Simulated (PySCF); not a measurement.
# CH2AgClF: results and run times by method

CH2AgClF has 6 atoms, and is taken here with a charge of +1 and with spin multiplicity 1. A run at the LC-ωPBE/def2-TZVP level (151 basis functions) needed 11 s in PySCF, on 1 thread of an Intel Xeon at 2.6 GHz. Every run below took under a minute.

Neighbour distances: Ag–Cl 2.57 Å, C–Cl 1.81 Å, C–F 1.35 Å, C–H 1.10 Å. Single points, computed with PySCF 2.14.0 (with in-house routines). Settings: def2-TZVP (151 functions); density fitting; core potential. Each one ran with 1 thread of an Intel Xeon at 2.6 GHz.
- LC-ωPBE: 11 s; energy −745.96907 hartree, HOMO–LUMO gap 11.27 eV
- ωB97X-D3(BJ): 5.5 s; energy −746.23664 hartree, HOMO–LUMO gap 10.70 eV

Times are wall-clock times, each measured once on a shared host, where other jobs can slow it. The results hold for the settings shown, and need not be converged.
